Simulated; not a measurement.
# The cost of calculations on Be4

Be4 has 4 atoms, and is taken here as neutral and with spin multiplicity 1. A run at the PBE0/def2-TZVP level (76 basis functions) took 1.0 s, on 4 threads of an Intel Xeon Platinum 8488C (Sapphire Rapids).

Neighbour distances: Be–Be 2.14 Å. Single points, run with an electronic-structure code. Settings: def2-TZVP (76 functions). Hardware for each run: 4 threads of an Intel Xeon Platinum 8488C (Sapphire Rapids).

| Method | Energy (hartree) | HOMO–LUMO gap (eV) | Wall time | Notes |
| --- | --- | --- | --- | --- |
| PBE | −58.61988 | – | 0.40 s | no search from other starts; started from an earlier run |
| r²SCAN | −58.69518 | – | 1.3 s | no search from other starts; started from an earlier run |
| PBE0 | −58.63579 | 1.25 | 1.0 s |  |

No ratio to PBE is drawn for r²SCAN or PBE0, because of different settings or a start from an earlier run.

The PBE0 run was launched with `dft run in.yaml --threads 4 --pin off --events-out ev --progress --plain --max-ram 3916MiB`.

Times are wall-clock times, each measured once on a shared host, where other jobs can slow it. The times of the program are those of a development build of December 2026. Unless noted, its times include a search for a lower state from other starts. Results belong to these settings; their convergence is not shown here.
